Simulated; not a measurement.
# C6H4BrN at 3 levels of theory: results, times and hardware

C6H4BrN (SMILES C#Cc1[nH]ccc1Br) has 12 atoms, and is taken here as neutral and with spin multiplicity 1. A run at the CCSD(T)/def2-SVP level (150 basis functions) finished in 92 s, on 2 threads of an Arm Neoverse V2. Every run below took under five minutes.

Neighbour distances include: C–Br 1.88 Å, C–N 1.36 to 1.38 Å, C–C 1.22 to 1.42 Å, N–H 1.01 Å. Single points, run with an electronic-structure code. Each one ran with 2 threads of an Arm Neoverse V2.
- MP2 (def2-TZVPP, 321 functions; 16 frozen orbitals): 22 s; energy −2857.83007 hartree, correlation energy −1.41107 hartree
- CCSD(T) (def2-SVP, 150 functions; 16 frozen orbitals): 92 s; energy −2857.03143 hartree, correlation energy −1.24217 hartree

No ratio is drawn from the two times, since the runs differ in settings.

Another geometry was used too. Neighbour distances include: C–Br 1.88 Å, C–N 1.36 to 1.37 Å, C–C 1.20 to 1.41 Å, N–H 1.01 Å. Single point, computed with an electronic-structure code. Settings: def2-SVP (150 functions); no search from other starts. r²SCAN-D4 took 4.2 s on 2 threads of an Arm Neoverse V2. Result: energy −2859.18226 hartree, HOMO–LUMO gap 4.25 eV.

The CCSD(T)/def2-SVP run was launched with `dft run input.yaml --threads 2 --pin off --max-ram 5220MiB --events-out events.jsonl --progress --plain --runs-dir runs`.

Times are wall-clock times, each measured once on a shared host, where other jobs can slow it. The times of the program are those of a development build of December 2026. Unless noted, its times include a search for a lower state from other starts. The results hold for the settings shown, and need not be converged.
